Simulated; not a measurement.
# Timings for Sr3GeO: PBE, HSE06 and more

The system is a crystal of composition Sr3GeO. A run at the HSE06 level (5 atoms, 4×4×4 k mesh) took 24 s, on one NVIDIA H100 GPU and 2 threads of an AMD EPYC 7R13 (Zen 3). Every run below took under a minute.

Cell: 5 atoms, space group Pm-3m, edges of 5.045 Å, angles of 90°, 25.68 Å³ per atom. Single points with forces and stress, computed with an electronic-structure code. Settings: a 4×4×4 k mesh; no spin polarisation.
- PBE (plane waves to 420 eV with PAW): 1.7 s on 4 threads of an Arm Neoverse N1; no gap, pressure 0.8 GPa
- r²SCAN (plane waves to 500 eV with PAW): 4.6 s on 2 threads of an Arm Neoverse V1; gap 0.11 eV, pressure 0.0 GPa
- HSE06 (plane waves to 420 eV with PAW; also bands on a path): 24 s on one NVIDIA H100 GPU and 2 threads of an AMD EPYC 7R13 (Zen 3); gap 0.27 eV, pressure 0.1 GPa
- PBE0 (plane waves to 420 eV with PAW; also bands on a path): 19 s on one NVIDIA H100 GPU and 2 threads of an AMD EPYC 7R13 (Zen 3); gap 0.84 eV, pressure 0.0 GPa

No ratio to PBE is drawn for r²SCAN, HSE06 or PBE0, since the runs differ in hardware and settings. HSE06 gives a gap of 0.27 eV where PBE gives none.

Starting cell: 5 atoms, space group Pm-3m, edges of 5.077 Å, angles of 90°, 26.17 Å³ per atom. Relaxations of cell and atoms, computed with an electronic-structure code. Settings: a 4×4×4 k mesh; no spin polarisation. Hardware for each run: 2 threads of an AMD EPYC 7R13 (Zen 3).
- PBEsol (plane waves to 420 eV with PAW): 3.9 s; relaxed volume 24.97 Å³/atom, no gap
- r²SCAN (plane waves to 500 eV with PAW): 9.3 s; relaxed volume 25.68 Å³/atom, gap 0.11 eV

No cost ratio is given, since the runs differ in settings.

The r²SCAN (relaxation) run was launched with `dft run input.yaml --threads 2 --pin off --max-ram 20275MiB --backend cpu --events-out ev --progress --plain --runs-dir out`.

Each time is the wall time of a single run on a host shared with other jobs, which makes it rough. Other jobs may have used the GPU too. The times of the program are those of a development build of December 2026. Gaps are read on the k mesh, which can miss the band edges. The results hold for the settings shown, and need not be converged.
